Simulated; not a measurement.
# LiMg14SbO16 at 2 levels of theory: results, times and hardware

The system is a periodic cell of composition LiMg14SbO16. A run at the r²SCAN level (32 atoms, 5×3×3 k mesh) finished in 94 s, on 1 thread of an Intel Xeon Platinum 8488C (Sapphire Rapids). Every run below took under five minutes.

Cell: 32 atoms, space group Pmmm, edges of 4.329, 8.634 and 8.635 Å, angles of 90°, 10.09 Å³ per atom. Single points with forces, stress, populations and field gradients, computed with an electronic-structure code. Settings: a 5×3×3 k mesh; no spin polarisation. Hardware for each run: 1 thread of an Intel Xeon Platinum 8488C (Sapphire Rapids).
- PBE (plane waves to 420 eV with PAW): 52 s; gap 1.98 eV, pressure −0.1 GPa, largest force 0.105 eV/Å
- r²SCAN (plane waves to 500 eV with PAW): 94 s; gap 2.48 eV, pressure −5.0 GPa, largest force 0.144 eV/Å

No cost ratio is given, since the runs differ in settings.

The r²SCAN run was launched with `dft run input.yaml --threads 1 --pin off --max-ram 2560MiB --backend cpu --events-out ev --progress --plain --runs-dir out`.

Times are wall-clock times, each measured once on a host shared with other jobs, which makes it rough. The program was a development build of December 2026, and later builds may differ in speed. Gaps are read on the k mesh, which can miss the band edges. The results hold for the settings shown, and need not be converged.
